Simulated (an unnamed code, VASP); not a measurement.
# The cost of calculations on P47

The system is a slab of composition P47. A run at the HSE06 level (47 atoms, 1×1×1 k mesh) took 10 min in the unnamed code, on 7 threads of an Arm Neoverse V2.

Cell: 47 atoms, edges of 13.141, 13.298 and 18.000 Å, angles of 90°. Single points with forces, stress and populations, run with VASP 6.6.1. Settings: a 1×1×1 k mesh; spin-polarised.

| Method | Basis | Largest force (eV/Å) | Net moment (μB) | Hardware | Notes |
| --- | --- | --- | --- | --- | --- |
| PBEsol | PAW (P), 400 eV | 0.051 | 0.56 | 1 MPI rank, AMD EPYC (Zen 3) |  |
| r²SCAN | PAW (P), 440 eV | 0.453 | 0.99 | 1 × NVIDIA H100 + 4 MPI ranks, AMD EPYC 7R13 (Zen 3) | also fields on a grid |

The cell is the same as above. Single points with forces, populations and analysis of states, computed with the unnamed code. Settings: a 1×1×1 k mesh; spin-polarised. Hardware for each run: 7 threads of an Arm Neoverse V2.

| Method | Basis | Gap (eV) | Largest force (eV/Å) | Net moment (μB) | Wall time |
| --- | --- | --- | --- | --- | --- |
| r²SCAN | PAW, 500 eV | 0.47 | 0.371 | 1.00 | 2.3 min |
| HSE06 | PAW, 420 eV | – | 0.413 | – | 10 min |

No ratio is drawn from the two times, since the runs differ in settings. At one k point in this cell, the results of HSE06 may be off.

The HSE06 run was launched with `dft run in.yaml --threads 7 --pin off --max-ram 13300MiB --runs-dir r --events-out ev --progress --plain`.

Times are wall-clock times, each measured once on a host shared with other jobs, which makes it rough. The unnamed code was a development build of December 2026, and later builds may differ in speed. With spin, its times can include a search for a lower state. Gaps lie between the cell's highest filled and lowest empty level on the k mesh. Results belong to these settings; their convergence is not shown here.
